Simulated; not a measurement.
# What r²SCAN and CCSD(T) cost for AlSi2H3

AlSi2H3 has 6 atoms, and is taken here with a charge of +1 and with spin multiplicity 2. A run at the CCSD(T)/def2-SVP level (69 basis functions) took 5.7 s, on 1 thread of an Arm Neoverse V1.

Neighbour distances: Si–Si 2.28 Å, Al–Si 2.84 Å, Si–H 1.50 to 1.52 Å. Single points, computed with an electronic-structure code. Settings: unrestricted. Each run used 1 thread of an Arm Neoverse V1.

| Method | Basis | Energy (hartree) | Correlation energy (hartree) | Wall time | Notes |
| --- | --- | --- | --- | --- | --- |
| PBE0 | def2-TZVPD (156 functions) | −822.53149 | – | 17 s | also forces |
| MP2 | def2-TZVPP (168 functions) | −821.48740 | −0.24433 | 24 s | 15 frozen orbitals |
| CCSD(T) | def2-SVP (69 functions) | −821.21416 | −0.25934 | 5.7 s | 15 frozen orbitals |

No ratio to PBE0/def2-TZVPD is drawn for MP2/def2-TZVPP or CCSD(T)/def2-SVP, since the runs differ in settings.

Another geometry was used too. Neighbour distances: Si–Si 2.29 Å, Al–Si 2.43 Å, Si–H 1.47 to 1.61 Å. Single point, run with an electronic-structure code. Settings: def2-SVP (69 functions); unrestricted; no search from other starts. r²SCAN-D4 took 6.3 s on 1 thread of an Arm Neoverse V1. Result: energy −822.49909 hartree.

The CCSD(T)/def2-SVP run was launched with `dft run input.yaml --threads 1 --pin off --max-ram 2610MiB --events-out events.jsonl --progress --plain --runs-dir runs`.

Times are wall-clock times, each measured once on a host shared with other jobs, which makes it rough. The times of the program are those of a development build of December 2026. Unless noted, its times include a search for a lower state from other starts. The results hold for the settings shown, and need not be converged.
